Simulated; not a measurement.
# How long does PBE0 take for B2AsNH6?

B2AsNH6 (SMILES B[As](B)N) has 10 atoms, and is taken here as neutral and with spin multiplicity 1. A geometry optimisation at the PBE0/def2-mTZVP level (111 basis functions) needed 38 s, on 2 threads of an Arm Neoverse V1. Every run below took under a minute.

Neighbour distances at the start: As–N 1.97 Å, B–As 1.99 to 2.03 Å, N–H 1.00 to 1.11 Å, B–H 1.14 to 1.25 Å. Geometry optimisations, run with an electronic-structure code.
- r²SCAN-D4 (def2-SVP, 104 functions): 54 s on 2 threads of an Intel Xeon Platinum 8488C (Sapphire Rapids); energy −2343.45602 hartree, dipole 1.62 D
- PBE0 (def2-mTZVP, 111 functions): 38 s on 2 threads of an Arm Neoverse V1; energy −2343.50142 hartree, dipole 1.52 D

No cost ratio is given, since the runs differ in hardware and settings.

The PBE0/def2-mTZVP run was launched with `dft run input.yaml --threads 2 --pin off --max-ram 3072MiB --backend cpu --events-out ev --progress --plain --runs-dir out`.

Each time is the wall time of a single run on a shared host, where other jobs can slow it. The times of the program are those of a development build of December 2026. Unless noted, its times include a search for a lower state from other starts. Results belong to these settings; their convergence is not shown here.
